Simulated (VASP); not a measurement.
# PmSe: results and run times by method

The system is a crystal of composition PmSe. A run at the r²SCAN level (2 atoms, 10×10×10 k mesh) finished in 7.9 min in VASP, with 1 MPI rank on an AMD EPYC (Zen 5). Every run below took under ten minutes.

Cell: 2 atoms, space group Pm-3m, edges of 3.687 Å, angles of 90°, 25.05 Å³ per atom. Single points with populations, computed with VASP 6.6.1. Settings: spin-polarised.

| Method | Basis | k mesh | Gap (eV) | Pressure (GPa) | Net moment (μB) | Wall time | Hardware | Notes |
| --- | --- | --- | --- | --- | --- | --- | --- | --- |
| PBE | PAW (Pm, Se), 600 eV | 6×6×6 | none | −0.2 | 4.99 | 41 s | 1 MPI rank, Intel Xeon |  |
| r²SCAN | PAW (Pm, Se), 800 eV | 10×10×10 | none | −0.6 | 5.00 | 7.9 min | 1 MPI rank, AMD EPYC (Zen 5) | also fields on a grid |

No ratio is drawn from the two times, since the runs differ in hardware and settings. The time of r²SCAN includes a first step with PBE, which took 2.3 min.

Each step of the r²SCAN run was launched with `mpirun -np 1 vasp_std > vasp.out`.

Times are wall-clock times, each measured once on a shared host, where other jobs can slow it. Some runs may not have reached the lowest state. The results hold for the settings shown, and need not be converged.
